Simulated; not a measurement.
# Timings for LiSn7O15: PBE and PBE0

The system is a supercell of composition LiSn7O15 with a charge of +1 per cell. A run at the PBE0 level (23 atoms, 1×1×1 shifted k mesh) finished in 17 s, on 8 threads of an Intel Xeon 6975P-C (Granite Rapids), building on an earlier run.

Cell: 23 atoms, edges of 6.827, 6.827 and 6.476 Å, angles of 90°, 13.12 Å³ per atom. Single points with forces, run with an electronic-structure code. Settings: plane waves to 420 eV with PAW (an earlier set); a 1×1×1 shifted k mesh; no spin polarisation. Hardware for each run: 8 threads of an Intel Xeon 6975P-C (Granite Rapids).
- PBE: 1.7 s; gap 0.12 eV, largest force 2.558 eV/Å
- PBE0 (started from an earlier run): 17 s; gap 1.44 eV, largest force 3.444 eV/Å

No cost ratio is given, since the runs differ in settings. The gap is 1.32 eV wider with PBE0 than with PBE. At one k point in this cell, the results of PBE0 may be off. The forces show that the atoms are well away from equilibrium.

The PBE0 run was launched with `dft run input.yaml --threads 8 --pin off --max-ram 18841MiB --backend cpu --events-out ev --progress --plain --runs-dir out`.

Times are wall-clock times, each measured once on a host shared with other jobs, which makes it rough. The times of the program are those of a development build of December 2026. Gaps lie between the cell's highest filled and lowest empty level on the k mesh. The 1×1×1 mesh is coarse, and a denser one would cost more. Results belong to these settings; their convergence is not shown here.
